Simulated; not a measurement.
The cost of calculations on BSbH4Te

BSbH4Te (SMILES [BH2][SbH][TeH]) has 7 atoms, and is taken here as neutral and with spin multiplicity 1. A run at the CCSD(T)/def2-TZVPP level (187 basis functions) took 2.6 min, on 2 threads of an Arm Neoverse V2. Every run below took under five minutes.

Neighbour distances include: Sb–Te 2.75 Å, B–Sb 2.21 Å, Te–H 1.66 Å, Sb–H 1.71 Å. Single points, run with an electronic-structure code. Settings: core potential. Hardware for each run: 2 threads of an Arm Neoverse V2.

Method     Basis                       Energy (hartree)  Correlation energy (hartree)  HOMO–LUMO gap (eV)  Dipole (D)  Wall time  Notes
BLYP-D4    def2-TZVPP (187 functions)  −535.41412        –                             2.01                –           2.4 s
revPBE-D4  def2-TZVPP (187 functions)  −535.62393        –                             2.07                –           2.4 s
B97M-V     def2-TZVPP (187 functions)  −535.51985        –                             2.49                –           13 s
r²SCAN-D4  def2-TZVPP (187 functions)  −535.70274        –                             2.50                0.73        6.0 s      also forces
HSE06-D4   def2-TZVPP (187 functions)  −535.49994        –                             3.12                –           3.7 s
PBE0-D4    def2-TZVPP (187 functions)  −535.50596        –                             3.88                –           3.2 s
ωB97X-V    def2-TZVPP (187 functions)  −535.48116        –                             8.08                –           10 s
B2PLYP     def2-TZVPP (187 functions)  −535.10523        –                             –                   –           7.0 s      9 frozen orbitals
MP2        def2-SVPD (119 functions)   −533.56512        −0.34022                      –                   –           1.9 s      9 frozen orbitals
RPA@PBE    def2-TZVPP (187 functions)  −534.53283        −1.30385                      –                   –           7.5 s      9 frozen orbitals
CCSD(T)    def2-TZVPP (187 functions)  −534.21140        −0.93944                      –                   –           2.6 min    9 frozen orbitals

At the same numerical settings on the same kind of machine, B2PLYP/def2-TZVPP took about 2.9 times as long as BLYP-D4/def2-TZVPP, RPA@PBE/def2-TZVPP about 3.1 times and CCSD(T)/def2-TZVPP about 64 times. No ratio to BLYP-D4/def2-TZVPP is drawn for r²SCAN-D4/def2-TZVPP or MP2/def2-SVPD, since the runs differ in settings.

The CCSD(T)/def2-TZVPP run was launched with:
    dft run in.yaml --threads 2 --pin off --events-out ev --progress --plain --max-ram 4352MiB

Each time is the wall time of a single run on a host shared with other jobs, which makes it rough. The times of the program are those of a development build of December 2026. Unless noted, its times include a search for a lower state from other starts. Results belong to these settings; their convergence is not shown here.
